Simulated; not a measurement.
# Si2NHOF: results and run times by method

Si2NHOF (SMILES O=[Si](F)N=[SiH]) has 6 atoms, and is taken here as neutral and with spin multiplicity 2. A run at the r²SCAN-D4/def2-SVP level (83 basis functions) took 8.7 s, on 1 thread of an Intel Xeon at 2.5 GHz (Skylake/Cascade Lake). Every run below took under ten seconds.

Neighbour distances: Si–F 1.61 Å, Si–O 1.50 Å, Si–N 1.62 to 1.68 Å, Si–H 1.47 Å. Single points, computed with an electronic-structure code. Settings: unrestricted. Each run used 1 thread of an Intel Xeon at 2.5 GHz (Skylake/Cascade Lake).

| Method | Basis | Energy (hartree) | Wall time | Notes |
| --- | --- | --- | --- | --- |
| r²SCAN-D4 | def2-SVP (83 functions) | −808.90782 | 8.7 s | no search from other starts |
| HF | STO-3G (34 functions) | −797.29763 | 5.1 s |  |

No cost ratio is given, since the runs differ in settings. ⟨S²⟩ of the unrestricted determinant reaches 1.33, against 0.75 for a pure spin state.

The r²SCAN-D4/def2-SVP run was launched with `dft run input.yaml --threads 1 --pin off --max-ram 2610MiB --events-out events.jsonl --progress --plain --runs-dir runs`.

Each time is the wall time of a single run on a shared host, where other jobs can slow it. The times of the program are those of a development build of December 2026. Unless noted, its times include a search for a lower state from other starts. Results belong to these settings; their convergence is not shown here.
